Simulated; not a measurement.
Timings for CH5BSi2: PBE, CCSD(T) and more

CH5BSi2 has 9 atoms, and is taken here as neutral and with spin multiplicity 1. A run at the CCSD(T)/def2-TZVPP level (216 basis functions) needed 61 s, on 2 threads of an Arm Neoverse V2. Every run below took under five minutes.

Neighbour distances include: Si–C 1.74 to 1.85 Å, B–Si 1.89 Å, Si–H 1.48 to 1.49 Å, C–H 1.09 Å. Single points, computed with an electronic-structure code. Settings: def2-TZVPP (216 functions). Each run used 2 threads of an Arm Neoverse V2.

Method     Energy (hartree)  Correlation energy (hartree)  HOMO–LUMO gap (eV)  Wall time  Notes
PBE-D4     −644.43756        –                             –                   2.7 s
r²SCAN-D4  −644.73001        –                             –                   5.5 s
B3LYP-D4   −644.89096        –                             –                   3.0 s
PBE0-D4    −644.49440        –                             2.78                3.2 s
ωB97M-V    −644.73601        –                             –                   11 s
CCSD(T)    −643.77588        −0.58242                      –                   61 s       12 frozen orbitals

On like hardware and at like settings, r²SCAN-D4 took about 2.0 times as long as PBE-D4, ωB97M-V about 4.1 times and CCSD(T) about 22 times.

The CCSD(T) run was launched with:
    dft run in.yaml --threads 2 --pin off --events-out ev --progress --plain --max-ram 4352MiB

Times are wall-clock times, each measured once on a host shared with other jobs, which makes it rough. The times of the program are those of a development build of December 2026. Unless noted, its times include a search for a lower state from other starts. The results hold for the settings shown, and need not be converged.
